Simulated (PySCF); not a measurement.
# Timings for C8H12: OPBE and PBE0

C8H12 (SMILES C=CC1=CCCCC1) has 20 atoms, and is taken here as neutral and with spin multiplicity 1. An NMR calculation at the PBE0/pcSseg-1 level (196 basis functions) needed 28 s in PySCF, on 1 thread of an Arm Neoverse V1. Every run below took under a minute.

Neighbour distances: C–C 1.33 to 1.53 Å, C–H 1.08 to 1.10 Å. NMR calculations, run with PySCF 2.14.0 (with in-house routines). Settings: pcSseg-1 (196 functions); density fitting. Hardware for each run: 1 thread of an Arm Neoverse V1.

| Method | Mean C shielding (ppm) | Mean H shielding (ppm) | HOMO–LUMO gap (eV) | Wall time | Notes |
| --- | --- | --- | --- | --- | --- |
| OPBE | 109.8 | 28.32 | 3.83 | 28 s | continuum solvent, chloroform |
| PBE0 | 105.8 | 28.47 | 5.71 | 28 s |  |

No cost ratio is given, since the runs differ in settings.

Each time is the wall time of a single run on a shared host, where other jobs can slow it. Results belong to these settings; their convergence is not shown here.
